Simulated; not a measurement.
# Timings for C3H10NV: HF and r²SCAN

C3H10NV has 15 atoms, and is taken here as neutral and with spin multiplicity 1. A run at the r²SCAN-D4/def2-SVP level (137 basis functions) needed 2.3 s, on 2 threads of an Intel Xeon 6975P-C (Granite Rapids). Every run below took under ten seconds.

Neighbour distances include: V–N 1.73 Å, V–C 1.99 to 2.85 Å, C–N 1.44 Å, V–H 1.51 Å. Single points, computed with an electronic-structure code. Each one ran with 2 threads of an Intel Xeon 6975P-C (Granite Rapids).
- r²SCAN-D4 (def2-SVP, 137 functions; no search from other starts): 2.3 s; energy −1118.59966 hartree, HOMO–LUMO gap 0.54 eV
- HF (STO-3G, 48 functions): 0.50 s; energy −1104.84482 hartree

No cost ratio is given, since the runs differ in settings.

The r²SCAN-D4/def2-SVP run was launched with `dft run input.yaml --threads 2 --pin off --max-ram 6090MiB --events-out events.jsonl --progress --plain --runs-dir runs`.

Each time is the wall time of a single run on a host shared with other jobs, which makes it rough. The times of the program are those of a development build of December 2026. Unless noted, its times include a search for a lower state from other starts. The results hold for the settings shown, and need not be converged.
